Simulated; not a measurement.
# The cost of calculations on C4H5BF2O2

C4H5BF2O2 (SMILES O=C1CC(CB(F)F)O1) has 14 atoms, and is taken here as neutral and with spin multiplicity 1. A run at the CCSD(T)/def2-SVP level (151 basis functions) needed 61 s, on 4 threads of an Arm Neoverse V1. Every run below took under five minutes.

Neighbour distances include: C–O 1.19 to 1.47 Å, B–F 1.32 to 1.33 Å, C–C 1.51 to 1.54 Å, B–C 1.57 Å. Single points, computed with an electronic-structure code. Each run used 4 threads of an Arm Neoverse V1.
- MP2 (def2-TZVPP, 349 functions; 9 frozen orbitals): 11 s; energy −529.71565 hartree, correlation energy −1.69388 hartree
- CCSD(T) (def2-SVP, 151 functions; 9 frozen orbitals): 61 s; energy −528.81038 hartree, correlation energy −1.42218 hartree

No ratio is drawn from the two times, since the runs differ in settings.

Another geometry was used too. Neighbour distances include: C–O 1.19 to 1.45 Å, B–F 1.31 Å, C–C 1.52 to 1.54 Å, B–C 1.59 Å. Single point, computed with an electronic-structure code. Settings: def2-SVP (151 functions); no search from other starts. r²SCAN-D4 took 2.2 s on 4 threads of an Arm Neoverse V1. Result: energy −529.88027 hartree.

The CCSD(T)/def2-SVP run was launched with `dft run input.yaml --threads 4 --pin off --max-ram 7830MiB --events-out events.jsonl --progress --plain --runs-dir runs`.

Each time is the wall time of a single run on a shared host, where other jobs can slow it. The program was a development build of December 2026, and later builds may differ in speed. Unless noted, its times include a search for a lower state from other starts. Results belong to these settings; their convergence is not shown here.
